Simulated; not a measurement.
Ge2HOF: results and run times by method

Ge2HOF (SMILES [OH+]1[Ge-]2[F+][Ge-]12) has 5 atoms, and is taken here as neutral and with spin multiplicity 1. A run at the CCSD(T)/def2-TZVP level (164 basis functions) finished in 31 s, on 2 threads of an Intel Xeon 6975P-C (Granite Rapids). Every run below took under a minute.

Neighbour distances: Ge–Ge 2.47 Å, Ge–F 2.04 Å, Ge–O 2.03 Å, O–H 0.97 Å. Single points, run with an electronic-structure code. Hardware for each run: 2 threads of an Intel Xeon 6975P-C (Granite Rapids).

Method   Basis                       Energy (hartree)  Correlation energy (hartree)  HOMO–LUMO gap (eV)  Dipole (D)  Wall time  Notes
PBE0     def2-TZVPD (197 functions)  −4329.09955       –                             3.64                0.86        5.4 s      also forces
CCSD(T)  def2-TZVP (164 functions)   −4326.71263       −0.99531                      –                   –           31 s       20 frozen orbitals

No cost ratio is given, since the runs differ in settings.

The CCSD(T)/def2-TZVP run was launched with:
    dft run input.yaml --threads 2 --pin off --max-ram 4350MiB --events-out events.jsonl --progress --plain --runs-dir runs

Times are wall-clock times, each measured once on a host shared with other jobs, which makes it rough. The times of the program are those of a development build of December 2026. Unless noted, its times include a search for a lower state from other starts. The results hold for the settings shown, and need not be converged.
